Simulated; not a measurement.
# Timings for Ga32P31N: PBE, HSE06 and more

The system is a periodic cell of composition Ga32P31N. A run at the HSE06 level (64 atoms, 1×1×1 k mesh) took 26 s, on one NVIDIA H100 GPU and 11 threads of an AMD EPYC 7R13 (Zen 3). Every run below took under a minute.

Cell: 64 atoms, space group P-43m, edges of 10.817 Å, angles of 90°, 19.77 Å³ per atom. Single points with forces, populations and analysis of states, run with an electronic-structure code. Settings: a 1×1×1 k mesh; no spin polarisation. Each one ran with one NVIDIA H100 GPU and 11 threads of an AMD EPYC 7R13 (Zen 3).

| Method | Basis | Gap (eV) | Largest force (eV/Å) | Wall time | Notes |
| --- | --- | --- | --- | --- | --- |
| PBE | PAW, 420 eV | 0.98 | 0.124 | 8.9 s |  |
| r²SCAN | PAW, 500 eV | 1.30 | 0.076 | 7.2 s | also fields on a grid |
| HSE06 | PAW, 420 eV | 1.82 | 0.048 | 26 s | also fields on a grid |

No ratio to PBE is drawn for r²SCAN or HSE06, since the runs differ in settings. The gap is 0.84 eV wider with HSE06 than with PBE.

The HSE06 run was launched with `dft run in.yaml --threads 11 --pin off --max-ram 161500MiB --runs-dir r --events-out ev --progress --plain --backend cuda --devices 0, --max-vram 75GiB`.

Each time is the wall time of a single run on a host shared with other jobs, which makes it rough. Other jobs may have used the GPU too. The times of the program are those of a development build of December 2026. Gaps are read on the k mesh, which can miss the band edges. The results hold for the settings shown, and need not be converged.
